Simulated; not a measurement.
# AlGeNH6: results and run times by method

AlGeNH6 has 9 atoms, and is taken here as neutral and with spin multiplicity 1. A run at the r²SCAN-D4/def2-SVP level (94 basis functions) took 6.3 s, on 1 thread of an AMD EPYC (Zen 3). Every run below took under ten seconds.

Neighbour distances include: Al–Ge 2.78 Å, Ge–N 1.75 Å, Al–N 1.89 Å, Al–H 1.55 to 1.79 Å. No bond of normal length joins AlGeNH4, H and H, which come within 0.82 Å. Single points, computed with an electronic-structure code. Each one ran with 1 thread of an AMD EPYC (Zen 3).
- r²SCAN-D4 (def2-SVP, 94 functions; no search from other starts): 6.3 s; energy −2377.31278 hartree, HOMO–LUMO gap 3.76 eV
- HF (STO-3G, 38 functions): 0.81 s; energy −2347.91521 hartree

No ratio is drawn from the two times, since the runs differ in settings.

The r²SCAN-D4/def2-SVP run was launched with `dft run input.yaml --threads 1 --pin off --max-ram 2610MiB --events-out events.jsonl --progress --plain --runs-dir runs`.

Each time is the wall time of a single run on a shared host, where other jobs can slow it. The program was a development build of December 2026, and later builds may differ in speed. Unless noted, its times include a search for a lower state from other starts. The results hold for the settings shown, and need not be converged.
